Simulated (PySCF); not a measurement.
Timings for C12H15NO3: PBE, B3LYP and more

C12H15NO3 (SMILES C=CCCCCOc1ccc([N+](=O)[O-])cc1) has 31 atoms, and is taken here as neutral and with spin multiplicity 1. An NMR calculation at the B3LYP/pcSseg-1 level (347 basis functions) needed 3.2 min in PySCF, on 1 thread of an Intel Xeon at 2.3 GHz. Every run below took under five minutes.

Neighbour distances include: N–O 1.22 Å, C–O 1.34 to 1.42 Å, C–N 1.43 Å, C–C 1.32 to 1.53 Å. NMR calculations, run with PySCF 2.14.0 (with in-house routines). Settings: pcSseg-1 (347 functions); density fitting. Each one ran with 1 thread of an Intel Xeon at 2.3 GHz.

Method  Mean C shielding (ppm)  Mean H shielding (ppm)  HOMO–LUMO gap (eV)  Wall time  Notes
PBE     78.0                    27.11                   3.17                4.1 min
B3LYP   75.5                    27.34                   4.62                3.2 min
PBE0    81.5                    27.17                   5.03                3.9 min    also fields on a grid

On like hardware and at like settings, B3LYP took about 0.77 times as long as PBE. A ratio under one can come from fewer iterations or a quieter host. No ratio to PBE is drawn for PBE0, since the runs differ in settings.

Times are wall-clock times, each measured once on a shared host, where other jobs can slow it. Results belong to these settings; their convergence is not shown here.
